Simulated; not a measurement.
# Timings for MgVFeP4O14: PBE and r²SCAN

The system is a periodic cell of composition MgVFeP4O14. A run at the r²SCAN level (21 atoms, 7×5×4 k mesh) finished in 48 min, on 2 threads of an Intel Xeon at 2.5 GHz (Skylake/Cascade Lake).

Cell: 21 atoms, space group P1, edges of 4.919, 6.944 and 8.367 Å, angles of 90.3°, 90.8° and 108.9°, 12.87 Å³ per atom. Single points with forces, stress, populations and field gradients, run with an electronic-structure code. Settings: a 7×5×4 k mesh; spin-polarised. Each run used 2 threads of an Intel Xeon at 2.5 GHz (Skylake/Cascade Lake).

| Method | Basis | Gap (eV) | Pressure (GPa) | Largest force (eV/Å) | Net moment (μB) | Wall time |
| --- | --- | --- | --- | --- | --- | --- |
| PBE | PAW, 420 eV | 0.13 | −0.1 | 1.132 | 3.00 | 21 min |
| r²SCAN | PAW, 500 eV | 0.41 | −5.3 | – | 3.00 | 48 min |

No ratio is drawn from the two times, since the runs differ in settings. The forces show that the atoms are well away from equilibrium.

The r²SCAN run was launched with `dft run input.yaml --threads 2 --pin off --max-ram 5120MiB --backend cpu --events-out ev --progress --plain --runs-dir out`.

Each time is the wall time of a single run on a shared host, where other jobs can slow it. The times of the program are those of a development build of December 2026. With spin, its times can include a search for a lower state. Gaps are read on the k mesh, which can miss the band edges. Some runs may not have reached the lowest state. The results hold for the settings shown, and need not be converged.
